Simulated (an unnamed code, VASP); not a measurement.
# How long does r²SCAN take for Sr2ZrO4?

The system is a crystal of composition Sr2ZrO4. A relaxation of cell and atoms at the r²SCAN+rVV10 level (7 atoms, 4×4×6 k mesh) finished in 1.9 h in VASP, with 1 MPI rank on an AMD EPYC (Zen 5).

Starting cell: 7 atoms, space group P-42m, edges of 6.323, 6.323 and 3.417 Å, angles of 90°, 19.52 Å³ per atom. Relaxation of cell and atoms, computed with VASP 6.6.1. Settings: plane waves to 660 eV with PAW (O, Sr_sv, Zr_sv); a 4×4×6 k mesh; no spin polarisation. r²SCAN+rVV10 took 1.9 h with 1 MPI rank on an AMD EPYC (Zen 5). Result: relaxed volume 18.97 Å³/atom, gap 3.61 eV.

The time of r²SCAN+rVV10 includes a first relaxation with PBE, which took 16 min.

Starting cell: 7 atoms, space group P1, edges of 6.305, 6.367 and 3.436 Å, angles of 90°, 89.7° and 90.7°, 19.70 Å³ per atom. Relaxation of cell and atoms, run with the unnamed code. Settings: plane waves to 420 eV with PAW; a 4×4×6 k mesh; no spin polarisation. PBEsol result: relaxed volume 17.30 Å³/atom, gap 3.67 eV.

Each step of the r²SCAN+rVV10 run was launched with `mpirun -np 1 vasp_std > vasp.out`.

Times are wall-clock times, each measured once on a shared host, where other jobs can slow it. The unnamed code was a development build of December 2026. Gaps are read on the k mesh, which can miss the band edges. Results belong to these settings; their convergence is not shown here.
